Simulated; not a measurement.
# C2H3Cl2F: results and run times by method

C2H3Cl2F has 8 atoms, and is taken here with a charge of −1 and with spin multiplicity 2. A run at the CAM-B3LYP-D3(BJ)-ATM/pcseg-2 level (200 basis functions) finished in 2.5 s, on 4 threads of an Intel Xeon 6975P-C (Granite Rapids). Every run below took under a minute.

Neighbour distances: C–Cl 1.78 Å, C–F 1.35 Å, C–C 1.50 Å, C–H 1.09 Å. Single point with forces, run with an electronic-structure code. Settings: aug-pcseg-2 (307 functions); restricted open-shell. revPBE-D4 took 20 s on 4 threads of an Intel Xeon 6975P-C (Granite Rapids). Result: energy −1098.17439 hartree.

Another geometry was used too. Neighbour distances: C–Cl 2.22 Å, C–C 1.88 Å. No bond of normal length joins its 5 pieces, which come within 1.36 Å. The geometry need not be a minimum. Single point, run with an electronic-structure code. Settings: pcseg-2 (200 functions); unrestricted; density fitting. CAM-B3LYP-D3(BJ)-ATM took 2.5 s on 4 threads of an Intel Xeon 6975P-C (Granite Rapids). Result: energy −1098.17220 hartree.

The CAM-B3LYP-D3(BJ)-ATM/pcseg-2 run was launched with `dft run in.yaml --threads 4 --pin off --events-out ev --progress --plain --max-ram 10444MiB`.

Each time is the wall time of a single run on a shared host, where other jobs can slow it. The times of the program are those of a development build of December 2026. Unless noted, its times include a search for a lower state from other starts. Results belong to these settings; their convergence is not shown here.
